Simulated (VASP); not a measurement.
# Mg15Sn: results and run times by method

The system is a crystal of composition Mg15Sn. A run at the r²SCAN level (16 atoms, 6×6×4 k mesh) needed 21 min in VASP, with 1 MPI rank on an AMD EPYC 9R14 (Zen 4).

Cell: 16 atoms, space group P-6m2, edges of 6.339, 6.339 and 10.328 Å, angles of 90°, 90° and 120°, 22.46 Å³ per atom. Single points with forces, stress and field gradients, computed with VASP 6.6.1. Settings: plane waves to 520 eV with PAW (Mg, Sn_d); no spin polarisation.

| Method | k mesh | Gap (eV) | Pressure (GPa) | Largest force (eV/Å) | Wall time | Hardware |
| --- | --- | --- | --- | --- | --- | --- |
| PBE | 6×6×3 | none | 0.8 | 0.034 | 4.9 min | 1 MPI rank, Intel Xeon Platinum 8375C (Ice Lake) |
| r²SCAN | 6×6×4 | none | −0.1 | 0.039 | 21 min | 1 MPI rank, AMD EPYC 9R14 (Zen 4) |

No cost ratio is given, since the runs differ in hardware and settings. The time of r²SCAN includes a first step with PBE, which took 3.3 min.

Each step of the r²SCAN run was launched with `mpirun -np 1 vasp_std > vasp.out`.

Each time is the wall time of a single run on a host shared with other jobs, which makes it rough. Results belong to these settings; their convergence is not shown here.
